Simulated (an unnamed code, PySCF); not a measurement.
# The cost of calculations on C4H8F2O

C4H8F2O (SMILES CCCOC(F)F) has 15 atoms, and is taken here as neutral and with spin multiplicity 1. An NMR calculation at the PBE0/pcSseg-1 level (159 basis functions) needed 18 s in PySCF, on 1 thread of an AMD EPYC 7B13 (Zen 3).

Neighbour distances: C–F 1.34 to 1.36 Å, C–O 1.34 to 1.43 Å, C–C 1.52 to 1.53 Å, C–H 1.09 to 1.11 Å. NMR calculations with field gradients, run with PySCF 2.14.0 (with in-house routines). Settings: pcSseg-1 (159 functions); density fitting. Hardware for each run: 1 thread of an AMD EPYC 7B13 (Zen 3).

| Method | Mean C shielding (ppm) | Mean H shielding (ppm) | HOMO–LUMO gap (eV) | Wall time |
| --- | --- | --- | --- | --- |
| LDA | 118.9 | 28.64 | 7.50 | 20 s |
| PBE0 | 126.0 | 29.18 | 9.98 | 18 s |

No cost ratio is given, since the runs differ in settings.

Another geometry was used too. Neighbour distances: C–F 1.34 to 1.37 Å, C–O 1.34 to 1.43 Å, C–C 1.52 Å, C–H 1.09 to 1.11 Å. Single point, run with the unnamed code. Settings: def2-SVP (138 functions); no search from other starts. r²SCAN-D4 result: energy −431.60743 hartree.

The r²SCAN-D4/def2-SVP run was launched with `dft run input.yaml --threads 4 --pin off --max-ram 7830MiB --events-out events.jsonl --progress --plain --runs-dir runs`.

Times are wall-clock times, each measured once on a shared host, where other jobs can slow it. The unnamed code was a development build of December 2026. Results belong to these settings; their convergence is not shown here.
